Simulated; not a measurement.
# The cost of calculations on NbZn47O48

The system is a supercell of composition NbZn47O48 with a charge of +1 per cell. A run at the HSE06 level (96 atoms, 1×1×1 shifted k mesh) took 38 s, on one NVIDIA GB200 GPU and 8 threads of an Arm Neoverse V2.

Cell: 96 atoms, edges of 9.690, 11.189 and 10.429 Å, angles of 90°, 11.78 Å³ per atom. Single point with forces, populations and analysis of states, computed with an electronic-structure code. Settings: plane waves to 420 eV with PAW; a 1×1×1 shifted k mesh; no spin polarisation; symmetry off. HSE06 took 38 s on one NVIDIA GB200 GPU and 8 threads of an Arm Neoverse V2. Result: gap 0.82 eV, largest force 0.595 eV/Å.

At one k point in this cell, the results of HSE06 may be off. The forces show that the atoms are well away from equilibrium.

Starting cell: 96 atoms, edges of 9.690, 11.189 and 10.429 Å, angles of 90°, 11.78 Å³ per atom. Its atoms' positions may differ from those above. Relaxation of the atoms, computed with an electronic-structure code. Further output: populations. Settings: plane waves to 420 eV with PAW; a 1×1×1 shifted k mesh; no spin polarisation; symmetry off. PBEsol took 7.5 s on one NVIDIA GB200 GPU and 8 threads of an Arm Neoverse V2. Result: gap 0.77 eV.

The HSE06 run was launched with `dft run in.yaml --threads 8 --pin off --max-ram 118750MiB --runs-dir r --events-out ev --progress --plain --backend cuda --devices 0, --max-vram 170GiB`.

Each time is the wall time of a single run on a shared host, where other jobs can slow it. Other jobs may have used the GPU too. The program was a development build of December 2026, and later builds may differ in speed. Gaps lie between the cell's highest filled and lowest empty level on the k mesh. Results belong to these settings; their convergence is not shown here.
